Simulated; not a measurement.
SiPH5O2: results and run times by method

SiPH5O2 (SMILES [O-][PH2+]O[SiH3]) has 9 atoms, and is taken here as neutral and with spin multiplicity 1. A run at the r²SCAN-D4/def2-SVP level (89 basis functions) finished in 1.8 s, on 1 thread of an Intel Xeon at 2.7 GHz. Every run below took under ten seconds.

Neighbour distances: P–O 1.45 to 1.58 Å, Si–O 1.65 Å, P–H 1.38 to 1.39 Å, Si–H 1.46 Å. Single points, computed with an electronic-structure code. Each one ran with 1 thread of an Intel Xeon at 2.7 GHz.

Method     Basis                    Energy (hartree)  HOMO–LUMO gap (eV)  Wall time  Notes
r²SCAN-D4  def2-SVP (89 functions)  −783.89678        6.62                1.8 s      no search from other starts
HF         STO-3G (33 functions)    −772.98193        –                   0.47 s

No cost ratio is given, since the runs differ in settings.

The r²SCAN-D4/def2-SVP run was launched with:
    dft run input.yaml --threads 1 --pin off --max-ram 2610MiB --events-out events.jsonl --progress --plain --runs-dir runs

Each time is the wall time of a single run on a host shared with other jobs, which makes it rough. The program was a development build of December 2026, and later builds may differ in speed. Unless noted, its times include a search for a lower state from other starts. Results belong to these settings; their convergence is not shown here.
